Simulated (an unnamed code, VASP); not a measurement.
# What r²SCAN cost for Na2HfP2

The system is a crystal of composition Na2HfP2. A relaxation of cell and atoms at the r²SCAN+rVV10 level (5 atoms, 8×8×8 k mesh) needed 3.3 min in the unnamed code, on 2 threads of an Intel Xeon Platinum 8259CL (Cascade Lake).

Starting cell: 5 atoms, space group Immm, edges of 6.144 Å, angles of 146.6°, 109.6° and 80.2°, 23.50 Å³ per atom. Relaxation of cell and atoms, computed with the unnamed code. Settings: plane waves to 500 eV with PAW; an 8×8×8 k mesh; no spin polarisation. r²SCAN+rVV10 took 3.3 min on 2 threads of an Intel Xeon Platinum 8259CL (Cascade Lake). Result: relaxed volume 23.64 Å³/atom, no gap.

The cell is the same as at the start above. Single point with forces and stress, run with VASP 6.6.1. Settings: plane waves to 500 eV with PAW (Hf_pv, Na_pv, P); a 6×6×6 k mesh; no spin polarisation; PBEsol. Result: no gap, pressure 0.0 GPa, largest force 0.008 eV/Å.

The r²SCAN+rVV10 run was launched with `dft run input.yaml --threads 2 --pin off --max-ram 2211MiB --backend cpu --events-out ev --progress --plain --runs-dir out`.

Each time is the wall time of a single run on a host shared with other jobs, which makes it rough. The unnamed code was a development build of December 2026, and later builds may differ in speed. Results belong to these settings; their convergence is not shown here.
